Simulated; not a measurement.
# The cost of calculations on C2H8AlB

C2H8AlB (SMILES CB[CH2][AlH2]) has 12 atoms, and is taken here as neutral and with spin multiplicity 3, which need not be its ground state. A run at the B97M-V/pcseg-2 level (236 basis functions) took 35 s, on 2 threads of an AMD EPYC 7B13 (Zen 3). Every run below took under a minute.

Neighbour distances include: Al–C 1.97 Å, B–C 1.52 to 1.57 Å, Al–H 1.59 Å, C–H 1.09 to 1.10 Å. Single points, computed with an electronic-structure code. Settings: unrestricted. Each run used 2 threads of an AMD EPYC 7B13 (Zen 3).

| Method | Basis | Energy (hartree) | Dipole (D) | Wall time | Notes |
| --- | --- | --- | --- | --- | --- |
| PBE-D3(BJ) | def2-SVPD (148 functions) | −347.69310 | – | 23 s |  |
| B97M-V | pcseg-2 (236 functions) | −348.13539 | 2.45 | 35 s | also forces |

No cost ratio is given, since the runs differ in settings.

The B97M-V/pcseg-2 run was launched with `dft run in.yaml --threads 2 --pin off --events-out ev --progress --plain --max-ram 4352MiB`.

Times are wall-clock times, each measured once on a host shared with other jobs, which makes it rough. The program was a development build of December 2026, and later builds may differ in speed. Unless noted, its times include a search for a lower state from other starts. The results hold for the settings shown, and need not be converged.
